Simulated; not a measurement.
# How long does CCSD(T) take for SiHS2?

SiHS2 has 4 atoms, and is taken here as neutral and with spin multiplicity 2. A run at the CCSD(T)/def2-TZVPP level (140 basis functions) finished in 65 s, on 2 threads of an Arm Neoverse V1.

Neighbour distances: S–S 2.01 Å, Si–S 2.10 Å, Si–H 1.53 Å. Single points, run with an electronic-structure code. Settings: def2-TZVPP (140 functions); unrestricted. Each one ran with 2 threads of an Arm Neoverse V1.

| Method | Energy (hartree) | Correlation energy (hartree) | Wall time | Notes |
| --- | --- | --- | --- | --- |
| PBE-D4 | −1085.98618 | – | 6.5 s |  |
| r²SCAN-D4 | −1086.38058 | – | 22 s |  |
| B3LYP-D4 | −1086.52205 | – | 14 s |  |
| PBE0-D4 | −1086.06326 | – | 14 s |  |
| ωB97M-V | −1086.39330 | – | 51 s |  |
| CCSD(T) | −1085.05601 | −0.49010 | 65 s | 15 frozen orbitals |

No ratio to PBE-D4 is drawn for the higher levels, because of different settings or searches for a lower state. ⟨S²⟩ of the unrestricted determinant reaches 1.06, against 0.75 for a pure spin state. The T1 diagnostic reaches 0.054, so coupled cluster is less dependable here than usual.

The CCSD(T) run was launched with `dft run in.yaml --threads 2 --pin off --events-out ev --progress --plain --max-ram 4352MiB`.

Times are wall-clock times, each measured once on a shared host, where other jobs can slow it. The times of the program are those of a development build of December 2026. Unless noted, its times include a search for a lower state from other starts. The results hold for the settings shown, and need not be converged.
